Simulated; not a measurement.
# How long does r²SCAN take for Zn8Se7S?

The system is a periodic cell of composition Zn8Se7S. A relaxation of cell and atoms at the r²SCAN level (16 atoms, 4×4×4 k mesh) finished in 6.8 min, on 8 threads of an Arm Neoverse V1. Every run below took under ten minutes.

Starting cell: 16 atoms, space group P1, edges of 6.902, 6.902 and 7.970 Å, angles of 90°, 106.8° and 99.6°, 22.38 Å³ per atom. Relaxations of cell and atoms, computed with an electronic-structure code. Further output: fields on a grid. Settings: a 4×4×4 k mesh; no spin polarisation.
- PBE (plane waves to 420 eV with PAW (an earlier set)): 3.3 min on 8 threads of an Intel Xeon Platinum 8375C (Ice Lake); relaxed volume 23.10 Å³/atom, gap 1.22 eV
- PBEsol (plane waves to 420 eV with PAW (an earlier set)): 3.2 min on 8 threads of an Intel Xeon Platinum 8375C (Ice Lake); relaxed volume 21.93 Å³/atom, gap 1.31 eV
- r²SCAN (plane waves to 500 eV with PAW (an earlier set)): 6.8 min on 8 threads of an Arm Neoverse V1; relaxed volume 22.32 Å³/atom, gap 1.93 eV

No ratio to PBE is drawn for r²SCAN, since the runs differ in hardware and settings.

The r²SCAN run was launched with `dft run input.yaml --threads 8 --pin off --max-ram 22528MiB --backend cpu --events-out ev --progress --plain --runs-dir out`.

Each time is the wall time of a single run on a host shared with other jobs, which makes it rough. The program was a development build of December 2026, and later builds may differ in speed. Gaps are read on the k mesh, which can miss the band edges. The results hold for the settings shown, and need not be converged.
